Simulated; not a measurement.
# The cost of calculations on AlGeN2H2F

AlGeN2H2F has 7 atoms, and is taken here as neutral and with spin multiplicity 1. A run at the r²SCAN-D4/def2-SVP level (102 basis functions) finished in 2.3 s, on 2 threads of an Intel Xeon Platinum 8375C (Ice Lake). Every run below took under ten seconds.

Neighbour distances include: Ge–N 1.65 Å, Al–F 1.65 Å, Al–N 1.79 to 2.05 Å, N–N 1.41 Å. Single points, run with an electronic-structure code. Each one ran with 2 threads of an Intel Xeon Platinum 8375C (Ice Lake).
- r²SCAN-D4 (def2-SVP, 102 functions; no search from other starts): 2.3 s; energy −2529.39502 hartree, HOMO–LUMO gap 2.44 eV
- HF (STO-3G, 44 functions): 0.49 s; energy −2497.46122 hartree

No cost ratio is given, since the runs differ in settings.

The r²SCAN-D4/def2-SVP run was launched with `dft run input.yaml --threads 2 --pin off --max-ram 4350MiB --events-out events.jsonl --progress --plain --runs-dir runs`.

Each time is the wall time of a single run on a shared host, where other jobs can slow it. The times of the program are those of a development build of December 2026. Unless noted, its times include a search for a lower state from other starts. The results hold for the settings shown, and need not be converged.
